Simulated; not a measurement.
# The cost of calculations on AlSnSiPH2

AlSnSiPH2 has 6 atoms, and is taken here as neutral and with spin multiplicity 1. A run at the r²SCAN-D4/def2-SVP level (90 basis functions) finished in 2.5 s, on 1 thread of an Intel Xeon at 2.7 GHz. Every run below took under ten seconds.

Neighbour distances include: Sn–P 2.46 Å, Al–Sn 2.62 Å, Si–P 2.20 Å, Al–Si 2.52 Å. Single points, computed with an electronic-structure code. Each run used 1 thread of an Intel Xeon at 2.7 GHz.

| Method | Basis | Energy (hartree) | HOMO–LUMO gap (eV) | Wall time | Notes |
| --- | --- | --- | --- | --- | --- |
| r²SCAN-D4 | def2-SVP (90 functions) | −1088.46757 | 0.92 | 2.5 s | no search from other starts; core potential |
| HF | STO-3G (56 functions) | −6825.85261 | – | 1.7 s |  |

No cost ratio is given, since the runs differ in settings.

The r²SCAN-D4/def2-SVP run was launched with `dft run input.yaml --threads 1 --pin off --max-ram 2610MiB --events-out events.jsonl --progress --plain --runs-dir runs`.

Each time is the wall time of a single run on a host shared with other jobs, which makes it rough. The times of the program are those of a development build of December 2026. Unless noted, its times include a search for a lower state from other starts. The results hold for the settings shown, and need not be converged.
